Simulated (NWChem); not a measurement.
# How long does PBE0 take for CH5AlBr?

CH5AlBr has 8 atoms, and is taken here with a charge of −1 and with spin multiplicity 1. A run at the PBE0/def2-SVP level (89 basis functions) finished in 43 s in NWChem, on 1 thread of an Intel Xeon Platinum 8488C (Sapphire Rapids). Every run below took under a minute.

Neighbour distances include: Al–Br 2.86 Å, C–Br 1.97 Å, Al–C 2.06 Å, Al–H 1.61 Å. Single points with forces, run with NWChem 7.3.0. Settings: def2-SVP (89 functions). Hardware for each run: 1 thread of an Intel Xeon Platinum 8488C (Sapphire Rapids).

| Method | Energy (hartree) | HOMO–LUMO gap (eV) | Wall time |
| --- | --- | --- | --- |
| HF | −2854.68827 | – | 23 s |
| PBE0 | −2856.83044 | 6.54 | 43 s |

No cost ratio is given, since the runs differ in settings.

The PBE0 run was launched with `nwchem ch5albr.nw > ch5albr.out`.

Each time is the wall time of a single run on a host shared with other jobs, which makes it rough. Results belong to these settings; their convergence is not shown here.
